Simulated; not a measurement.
# Al2H3S: results and run times by method

Al2H3S has 6 atoms, and is taken here with a charge of −1 and with spin multiplicity 1. A run at the CCSD(T)/def2-TZVPPD level (198 basis functions) finished in 31 s, on 2 threads of an Intel Xeon Platinum 8488C (Sapphire Rapids). Every run below took under a minute.

Neighbour distances: Al–S 2.38 to 2.58 Å, Al–Al 2.52 Å, S–H 1.39 Å, Al–H 1.64 Å. Single points, computed with an electronic-structure code. Settings: def2-TZVPPD (198 functions). Each run used 2 threads of an Intel Xeon Platinum 8488C (Sapphire Rapids).

| Method | Energy (hartree) | Correlation energy (hartree) | HOMO–LUMO gap (eV) | Wall time | Notes |
| --- | --- | --- | --- | --- | --- |
| PBE-D4 | −884.41182 | – | – | 2.1 s |  |
| r²SCAN-D4 | −884.76054 | – | – | 2.8 s |  |
| B3LYP-D4 | −884.91404 | – | – | 2.5 s |  |
| PBE0-D4 | −884.47949 | – | 2.26 | 2.6 s |  |
| ωB97M-V | −884.76680 | – | – | 7.5 s |  |
| CCSD(T) | −883.48621 | −0.44334 | – | 31 s | 15 frozen orbitals |

On like hardware and at like settings, r²SCAN-D4 took about 1.3 times as long as PBE-D4, ωB97M-V about 3.5 times and CCSD(T) about 14 times. The highest filled level lies above zero in at least one run, where the extra charge is then held only by the finite basis.

The CCSD(T) run was launched with `dft run in.yaml --threads 2 --pin off --events-out ev --progress --plain --max-ram 4352MiB`.

Times are wall-clock times, each measured once on a host shared with other jobs, which makes it rough. The program was a development build of December 2026, and later builds may differ in speed. Unless noted, its times include a search for a lower state from other starts. Results belong to these settings; their convergence is not shown here.
